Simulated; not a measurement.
# How long does r²SCAN take for CH5AlSn?

CH5AlSn (SMILES [CH3][Al+][SnH2-]) has 8 atoms, and is taken here as neutral and with spin multiplicity 1. A run at the r²SCAN-D4/def2-SVP level (83 basis functions) took 2.5 s, on 1 thread of an Arm Neoverse V2.

Neighbour distances: Al–Sn 2.54 Å, Al–C 2.00 Å, Sn–H 1.83 Å, C–H 1.10 Å. Single points, run with an electronic-structure code. Each one ran with 1 thread of an Arm Neoverse V2.
- r²SCAN-D4 (def2-SVP, 83 functions; no search from other starts; core potential): 2.5 s; energy −497.72203 hartree, HOMO–LUMO gap 3.73 eV
- HF (STO-3G, 46 functions): 0.56 s; energy −6242.54625 hartree

No ratio is drawn from the two times, since the runs differ in settings.

The r²SCAN-D4/def2-SVP run was launched with `dft run input.yaml --threads 1 --pin off --max-ram 2610MiB --events-out events.jsonl --progress --plain --runs-dir runs`.

Times are wall-clock times, each measured once on a shared host, where other jobs can slow it. The times of the program are those of a development build of December 2026. Unless noted, its times include a search for a lower state from other starts. Results belong to these settings; their convergence is not shown here.
